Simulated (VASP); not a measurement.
NaAc at 3 levels of theory: results, times and hardware

The system is a crystal of composition NaAc. A run at the HSE06 level (2 atoms, 6×6×4 k mesh) finished in 50 min in VASP, with 1 MPI rank on an Intel Xeon.

Cell: 2 atoms, space group P-6m2, edges of 3.840, 3.840 and 6.612 Å, angles of 90°, 90° and 120°, 42.22 Å³ per atom. Single points with forces and stress, run with VASP 6.6.1. Settings: no spin polarisation.

Method  Basis                    k mesh   Gap (eV)  Pressure (GPa)  Wall time  Hardware                      Notes
PBE     PAW (Ac, Na_pv), 500 eV  10×10×6  none      0.1             40 s       1 MPI rank, AMD EPYC (Zen 5)
r²SCAN  PAW (Ac, Na_pv), 800 eV  10×10×6  none      0.2             4.5 min    1 MPI rank, Intel Xeon
HSE06   PAW (Ac, Na_pv), 400 eV  6×6×4    none      0.2             50 min     1 MPI rank, Intel Xeon        also fields on a grid

No ratio to PBE is drawn for r²SCAN or HSE06, since the runs differ in hardware and settings. The times of r²SCAN and HSE06 include a first step with PBE, which took 70 s and 32 s.

Each step of the HSE06 run was launched with:
    mpirun -np 1 vasp_std > vasp.out

Times are wall-clock times, each measured once on a host shared with other jobs, which makes it rough. Results belong to these settings; their convergence is not shown here.
